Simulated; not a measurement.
# How long does PBE0 take for C8H24Si3?

C8H24Si3 has 35 atoms, and is taken here as neutral and with spin multiplicity 3, which need not be its ground state. A run at the PBE0-D4/def2-SVP level (286 basis functions) took 14 s, on 4 threads of an AMD EPYC 9B45 (Zen 5). Every run below took under a minute.

Neighbour distances: Si–Si 2.36 Å, Si–C 1.90 to 1.91 Å, C–H 1.11 Å. Single points, run with an electronic-structure code. Settings: def2-SVP (286 functions); unrestricted; no search from other starts. Hardware for each run: 4 threads of an AMD EPYC 9B45 (Zen 5).

| Method | Energy (hartree) | Wall time | Notes |
| --- | --- | --- | --- |
| PBE-D4 | −1186.29424 | 12 s | started from an earlier run |
| r²SCAN-D4 | −1186.90613 | 21 s | started from an earlier run |
| PBE0-D4 | −1186.44885 | 14 s |  |

No ratio to PBE-D4 is drawn for r²SCAN-D4 or PBE0-D4, because of different settings or a start from an earlier run.

The PBE0-D4 run was launched with `dft run in.yaml --threads 4 --pin off --events-out ev --progress --plain --max-ram 6963MiB`.

Times are wall-clock times, each measured once on a host shared with other jobs, which makes it rough. The times of the program are those of a development build of December 2026. Results belong to these settings; their convergence is not shown here.
